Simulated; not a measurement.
# Timings for CH6AsCuS: PBE, CCSD(T) and more

CH6AsCuS has 10 atoms, and is taken here as neutral and with spin multiplicity 1. A run at the CCSD(T)/def2-TZVP level (197 basis functions) needed 89 s, on 4 threads of an Arm Neoverse V1, building on an earlier run. Every run below took under five minutes.

Neighbour distances include: Cu–As 2.29 Å, Cu–S 2.15 Å, C–S 1.83 Å, As–H 1.51 Å. Single points, run with an electronic-structure code. Settings: def2-TZVP (197 functions); no search from other starts; started from an earlier run. Each one ran with 4 threads of an Arm Neoverse V1.

| Method | Energy (hartree) | Correlation energy (hartree) | HOMO–LUMO gap (eV) | Wall time | Notes |
| --- | --- | --- | --- | --- | --- |
| PBE-D4 | −4315.56588 | – | 2.63 | 2.2 s |  |
| r²SCAN-D4 | −4316.29600 | – | 2.97 | 4.8 s |  |
| HF | −4312.06279 | – | 9.42 | 2.5 s |  |
| B3LYP-D4 | −4316.49546 | – | 4.01 | 3.6 s |  |
| HSE06-D4 | −4315.65188 | – | 3.65 | 3.9 s |  |
| ωB97X-V | −4315.92505 | – | 8.65 | 9.5 s |  |
| RPA@PBE | −4313.55334 | −1.58810 | – | 4.6 s | 24 frozen orbitals |
| CCSD(T) | −4313.16497 | −1.10214 | – | 89 s | 24 frozen orbitals |

No ratio to PBE-D4 is drawn for the higher levels, because of a start from an earlier run.

The CCSD(T) run was launched with `dft run in.yaml --threads 4 --pin off --events-out ev --progress --plain --max-ram 3916MiB`.

Each time is the wall time of a single run on a shared host, where other jobs can slow it. The program was a development build of December 2026, and later builds may differ in speed. The results hold for the settings shown, and need not be converged.
